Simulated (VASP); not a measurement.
Be at 3 levels of theory: results, times and hardware

The system is a crystal of composition Be. A run at the r²SCAN level (8 atoms, 4×4×4 k mesh) finished in 54 s in VASP, with 1 MPI rank on an AMD EPYC (Zen 5). Every run below took under a minute.

Cell: 8 atoms, space group Pm-3n, edges of 4.008 Å, angles of 90°, 8.05 Å³ per atom. Single points, run with VASP 6.6.1. Settings: a 4×4×4 k mesh; no spin polarisation.

Method  Basis             Gap (eV)  Pressure (GPa)  Wall time  Hardware                                                 Notes
PBE     PAW (Be), 520 eV  none      0.2             6.8 s      1 MPI rank, Intel Xeon Platinum 8488C (Sapphire Rapids)
PBEsol  PAW (Be), 600 eV  none      −0.7            8.0 s      1 MPI rank, AMD EPYC (Zen 5)
r²SCAN  PAW (Be), 660 eV  none      0.4             54 s       1 MPI rank, AMD EPYC (Zen 5)                             also fields on a grid

No ratio to PBE is drawn for r²SCAN, since the runs differ in hardware and settings. The time of r²SCAN includes a first step with PBE, which took 12 s.

Each step of the r²SCAN run was launched with:
    mpirun -np 1 vasp_std > vasp.out

Times are wall-clock times, each measured once on a shared host, where other jobs can slow it. The results hold for the settings shown, and need not be converged.
